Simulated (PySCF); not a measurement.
How long does PBE0 take for C4H7NSi?

C4H7NSi (SMILES N#C[SiH2]C1CC1) has 13 atoms, and is taken here as neutral and with spin multiplicity 1. An NMR calculation at the PBE0/pcSseg-2 level (321 basis functions) needed 48 s in PySCF, on 1 thread of an Arm Neoverse V1. Every run below took under five minutes.

Neighbour distances include: Si–C 1.84 to 1.86 Å, C–N 1.15 Å, C–C 1.49 to 1.51 Å, Si–H 1.48 Å. NMR calculations, run with PySCF 2.14.0 (with in-house routines). Settings: pcSseg-2 (321 functions); density fitting. Hardware for each run: 1 thread of an Arm Neoverse V1.

Method   Mean C shielding (ppm)  Mean H shielding (ppm)  HOMO–LUMO gap (eV)  Wall time  Notes
KT3      155.4                   29.94                   6.15                63 s
B97-2    154.6                   29.96                   8.01                44 s
PBE0     154.7                   29.82                   8.30                48 s       also field gradients
ωB97X-D  154.6                   29.96                   11.94               59 s

With matching settings and hardware, ωB97X-D took about as long as KT3. No ratio to KT3 is drawn for PBE0, since the runs differ in settings.

Each time is the wall time of a single run on a host shared with other jobs, which makes it rough. The results hold for the settings shown, and need not be converged.
